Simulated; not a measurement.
What r²SCAN and PBE0 cost for CH9GaN2

CH9GaN2 (SMILES [CH3][GaH-]([NH2])[NH3+]) has 13 atoms, and is taken here as neutral and with spin multiplicity 3, which need not be its ground state. A run at the PBE0/def2-TZVPD level (246 basis functions) needed 75 s, on 2 threads of an AMD EPYC (Zen 3). Every run below took under five minutes.

Neighbour distances include: Ga–N 1.92 to 2.21 Å, Ga–C 2.01 Å, Ga–H 1.59 Å, N–H 1.03 to 1.04 Å. Single point, run with an electronic-structure code. Settings: def2-TZVPD (246 functions); unrestricted. PBE0 took 75 s on 2 threads of an AMD EPYC (Zen 3). Result: energy −2077.35907 hartree.

Another geometry was used too. Neighbour distances include: Ga–N 1.85 to 2.20 Å, Ga–C 2.02 Å, Ga–H 1.56 Å, N–H 1.01 to 1.02 Å. Single point, computed with an electronic-structure code. Settings: def2-SVP (119 functions); unrestricted; no search from other starts. r²SCAN-D4 took 11 s on 2 threads of an AMD EPYC (Zen 3). Result: energy −2077.25155 hartree.

The PBE0/def2-TZVPD run was launched with:
    dft run input.yaml --threads 2 --pin off --max-ram 4350MiB --events-out events.jsonl --progress --plain --runs-dir runs

Each time is the wall time of a single run on a shared host, where other jobs can slow it. The times of the program are those of a development build of December 2026. Unless noted, its times include a search for a lower state from other starts. The results hold for the settings shown, and need not be converged.
